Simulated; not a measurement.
What PBE and B2PLYP cost for CuSiH3

CuSiH3 has 5 atoms, and is taken here with a charge of +1 and with spin multiplicity 4, which need not be its ground state. A run at the B2PLYP/def2-SVP level (64 basis functions) took 40 s, on 1 thread of an AMD EPYC 7R13 (Zen 3). Every run below took under five minutes.

Neighbour distances: Cu–Si 2.44 Å, Si–H 1.48 Å. Single points, run with an electronic-structure code. Settings: def2-SVP (64 functions); unrestricted. Each one ran with 1 thread of an AMD EPYC 7R13 (Zen 3).

Method   Energy (hartree)  Wall time  Notes
PBE      −1930.56743       29 s
r²SCAN   −1930.93852       67 s
HF       −1928.91628       17 s
B3LYP    −1931.04326       24 s
PBE0     −1930.60936       15 s
ωB97M-V  −1930.84235       2.3 min
B2PLYP   −1930.50382       40 s       14 frozen orbitals

No ratio to PBE is drawn for the higher levels, because of searches for a lower state.

The B2PLYP run was launched with:
    dft run in.yaml --threads 1 --pin off --events-out ev --progress --plain --max-ram 4096MiB --backend cpu

Each time is the wall time of a single run on a shared host, where other jobs can slow it. The program was a development build of December 2026, and later builds may differ in speed. Unless noted, its times include a search for a lower state from other starts. Results belong to these settings; their convergence is not shown here.
